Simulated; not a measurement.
# The cost of calculations on SiN2H2F2

SiN2H2F2 (SMILES NN=[Si](F)F) has 7 atoms, and is taken here as neutral and with spin multiplicity 1. A run at the r²SCAN-D4/def2-SVP level (84 basis functions) took 1.0 s, on 1 thread of an AMD EPYC 9R45 (Zen 5). Every run below took under ten seconds.

Neighbour distances: Si–F 1.58 to 1.60 Å, Si–N 1.61 Å, N–N 1.41 Å, N–H 1.02 Å. Single points, run with an electronic-structure code. Each run used 1 thread of an AMD EPYC 9R45 (Zen 5).

| Method | Basis | Energy (hartree) | Wall time | Notes |
| --- | --- | --- | --- | --- |
| r²SCAN-D4 | def2-SVP (84 functions) | −599.40709 | 1.0 s | no search from other starts |
| HF | STO-3G (31 functions) | −590.22851 | 0.12 s |  |

No ratio is drawn from the two times, since the runs differ in settings.

The r²SCAN-D4/def2-SVP run was launched with `dft run input.yaml --threads 1 --pin off --max-ram 2610MiB --events-out events.jsonl --progress --plain --runs-dir runs`.

Times are wall-clock times, each measured once on a shared host, where other jobs can slow it. The program was a development build of December 2026, and later builds may differ in speed. Unless noted, its times include a search for a lower state from other starts. Results belong to these settings; their convergence is not shown here.
